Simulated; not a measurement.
# What PBE and CCSD(T) cost for W2O4

W2O4 has 6 atoms, and is taken here with a charge of +1 and with spin multiplicity 2. A run at the CCSD(T)/def2-SVP level (120 basis functions) needed 2.6 min, on 4 threads of an Arm Neoverse V2, building on an earlier run. Every run below took under five minutes.

Neighbour distances: W–W 2.50 Å, W–O 1.68 to 2.15 Å, O–O 1.46 Å. Single points, computed with an electronic-structure code. Settings: unrestricted; no search from other starts; core potential; started from an earlier run. Hardware for each run: 4 threads of an Arm Neoverse V2.

| Method | Basis | Energy (hartree) | Correlation energy (hartree) | Wall time | Notes |
| --- | --- | --- | --- | --- | --- |
| PBE-D4 | def2-TZVP (204 functions) | −434.73492 | – | 5.5 s | also forces |
| r²SCAN-D4 | def2-TZVP (204 functions) | −434.85360 | – | 13 s |  |
| HSE06-D4 | def2-TZVP (204 functions) | −434.54640 | – | 7.0 s |  |
| PBE0-D4 | def2-TZVP (204 functions) | −434.55831 | – | 7.5 s |  |
| ωB97M-V | def2-TZVP (204 functions) | −434.61575 | – | 21 s |  |
| B2PLYP | def2-TZVP (204 functions) | −434.44290 | – | 10 s | 4 frozen orbitals |
| MP2 | def2-TZVP (204 functions) | −433.67925 | −1.67139 | 6.5 s | 4 frozen orbitals |
| CCSD(T) | def2-SVP (120 functions) | −432.97872 | −1.40356 | 2.6 min | 4 frozen orbitals |

No ratio to PBE-D4/def2-TZVP is drawn for the higher levels, since the runs differ in settings. ⟨S²⟩ of the unrestricted determinant reaches 2.34, against 0.75 for a pure spin state. The T1 diagnostic reaches 0.055, so coupled cluster is less dependable here than usual.

The CCSD(T)/def2-SVP run was launched with `dft run in.yaml --threads 4 --pin off --events-out ev --progress --plain --max-ram 4787MiB`.

Each time is the wall time of a single run on a shared host, where other jobs can slow it. The program was a development build of December 2026, and later builds may differ in speed. The results hold for the settings shown, and need not be converged.
